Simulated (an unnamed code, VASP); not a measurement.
# What PBE and HSE06 cost for Ga4PN3

The system is a crystal of composition Ga4PN3. A run at the HSE06 level (8 atoms, 4×4×4 k mesh) needed 30 s in the unnamed code, on one NVIDIA H100 GPU and 2 threads of an AMD EPYC 7R13 (Zen 3).

Cell: 8 atoms, space group P-43m, edges of 4.746 Å, angles of 90°, 13.37 Å³ per atom. Single points with forces, stress and bands on a path, computed with the unnamed code. Settings: no spin polarisation.

| Method | Basis | k mesh | Gap (eV) | Pressure (GPa) | Largest force (eV/Å) | Wall time | Hardware | Notes |
| --- | --- | --- | --- | --- | --- | --- | --- | --- |
| PBE | PAW, 420 eV | 6×6×6 | none | 4.8 | 0.047 | 7.9 s | 2 threads, AMD EPYC 7R13 (Zen 3) | also fields on a grid |
| r²SCAN | PAW, 500 eV | 6×6×6 | 0.13 | 0.0 | 0.002 | 8.1 s | 2 threads, AMD EPYC 7R13 (Zen 3) |  |
| HSE06 | PAW, 420 eV | 4×4×4 | 0.69 | 0.2 | 0.060 | 30 s | 1 × NVIDIA H100 + 2 threads, AMD EPYC 7R13 (Zen 3) | also fields on a grid |

No ratio to PBE is drawn for r²SCAN or HSE06, since the runs differ in hardware or settings.

Starting cell: 8 atoms, space group P-43m, edges of 4.800 Å, angles of 90°, 13.82 Å³ per atom. Relaxation of cell and atoms, run with VASP 6.6.1. Settings: plane waves to 600 eV with PAW (Ga_d, N, P); a 6×6×6 k mesh; no spin polarisation; r²SCAN. Result: relaxed volume 13.40 Å³/atom, gap 0.14 eV.

r²SCAN includes a first step with PBE.

Each step of the r²SCAN (VASP) run was launched with `mpirun -np 1 vasp_std > vasp.out`.

Times are wall-clock times, each measured once on a host shared with other jobs, which makes it rough. Other jobs may have used the GPU too. The unnamed code was a development build of December 2026, and later builds may differ in speed. Gaps are read on the k mesh, which can miss the band edges. The results hold for the settings shown, and need not be converged.
